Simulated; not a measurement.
# C3H7BO3Si at 2 levels of theory: results, times and hardware

C3H7BO3Si (SMILES OB(O)C1=CO[SiH2]C1) has 15 atoms, and is taken here as neutral and with spin multiplicity 3, which need not be its ground state. A run at the PBE0/def2-SVPD level (229 basis functions) took 14 s, on 2 threads of an Intel Xeon at 2.7 GHz.

Neighbour distances include: Si–O 1.72 Å, Si–C 1.89 Å, C–O 1.36 Å, B–O 1.37 to 1.38 Å. Single point, run with an electronic-structure code. Settings: def2-SVPD (229 functions); unrestricted. PBE0 took 14 s on 2 threads of an Intel Xeon at 2.7 GHz. Result: energy −657.68169 hartree.

Another geometry was used too. Neighbour distances include: Si–O 1.65 Å, Si–C 1.91 Å, C–O 1.36 Å, B–O 1.36 Å. Single point, run with an electronic-structure code. Settings: def2-SVP (151 functions); unrestricted; no search from other starts. r²SCAN-D4 took 6.0 s on 2 threads of an Intel Xeon at 2.7 GHz. Result: energy −657.95318 hartree.

The PBE0/def2-SVPD run was launched with `dft run input.yaml --threads 2 --pin off --max-ram 5220MiB --events-out events.jsonl --progress --plain --runs-dir runs`.

Each time is the wall time of a single run on a shared host, where other jobs can slow it. The times of the program are those of a development build of December 2026. Unless noted, its times include a search for a lower state from other starts. Results belong to these settings; their convergence is not shown here.
